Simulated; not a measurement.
# PtP2H6 at 3 levels of theory: results, times and hardware

PtP2H6 has 9 atoms, and is taken here with a charge of +1 and with spin multiplicity 2. A run at the PBE0-D4/def2-TZVP level (150 basis functions) needed 3.6 s, on 4 threads of an AMD EPYC 7B13 (Zen 3), building on an earlier run. Every run below took under ten seconds.

Neighbour distances: Pt–P 2.24 Å, P–H 1.42 Å. Single points, computed with an electronic-structure code. Settings: def2-TZVP (150 functions); unrestricted; no search from other starts; core potential; started from an earlier run. Each one ran with 4 threads of an AMD EPYC 7B13 (Zen 3).

| Method | Energy (hartree) | Wall time |
| --- | --- | --- |
| PBE-D4 | −805.17727 | 1.9 s |
| r²SCAN-D4 | −805.45308 | 9.0 s |
| PBE0-D4 | −805.19235 | 3.6 s |

No ratio to PBE-D4 is drawn for r²SCAN-D4 or PBE0-D4, because of a start from an earlier run.

The PBE0-D4 run was launched with `dft run in.yaml --threads 4 --pin off --events-out ev --progress --plain --max-ram 3916MiB`.

Times are wall-clock times, each measured once on a shared host, where other jobs can slow it. The program was a development build of December 2026, and later builds may differ in speed. Results belong to these settings; their convergence is not shown here.
